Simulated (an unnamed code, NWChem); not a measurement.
# What CCSD(T) cost for C2H6F2Sn

C2H6F2Sn (SMILES [CH3][Sn]([CH3])([F])[F]) has 11 atoms, and is taken here as neutral and with spin multiplicity 1. A run at the CCSD(T)/def2-SVP level (112 basis functions) took 9.6 s in the unnamed code, on 2 threads of an Intel Xeon 6975P-C (Granite Rapids).

Neighbour distances: Sn–F 1.95 Å, Sn–C 2.15 Å, C–H 1.10 Å. Single points, computed with the unnamed code. Settings: core potential. Each one ran with 2 threads of an Intel Xeon 6975P-C (Granite Rapids).
- PBE0 (def2-SVPD, 166 functions; also forces): 3.6 s; energy −493.39546 hartree, HOMO–LUMO gap 7.95 eV, dipole 4.60 D
- MP2 (def2-TZVPP, 258 functions; 8 frozen orbitals): 4.5 s; energy −492.84107 hartree, correlation energy −1.18743 hartree
- CCSD(T) (def2-SVP, 112 functions; 8 frozen orbitals): 9.6 s; energy −492.12876 hartree, correlation energy −0.83666 hartree

No ratio to PBE0/def2-SVPD is drawn for MP2/def2-TZVPP or CCSD(T)/def2-SVP, since the runs differ in settings.

Another geometry was used too. Neighbour distances: Sn–F 1.92 Å, Sn–C 2.11 Å, C–H 1.09 Å. Single point with forces, run with NWChem 7.3.0. Settings: def2-SVP (112 functions); core potential. PBE result: energy −493.33619 hartree, HOMO–LUMO gap 6.06 eV, dipole 3.99 D.

Another geometry was used too. Neighbour distances: Sn–F 1.99 Å, Sn–C 2.20 Å, C–H 1.08 to 1.09 Å. Single point, computed with the unnamed code. Settings: def2-SVP (112 functions); no search from other starts; core potential. r²SCAN-D4 took 1.0 s on 2 threads of an Intel Xeon 6975P-C (Granite Rapids). Result: energy −493.58906 hartree, HOMO–LUMO gap 5.79 eV.

The CCSD(T)/def2-SVP run was launched with `dft run input.yaml --threads 2 --pin off --max-ram 4350MiB --events-out events.jsonl --progress --plain --runs-dir runs`.

Times are wall-clock times, each measured once on a shared host, where other jobs can slow it. The unnamed code was a development build of December 2026, and later builds may differ in speed. Unless noted, its times include a search for a lower state from other starts. The results hold for the settings shown, and need not be converged.
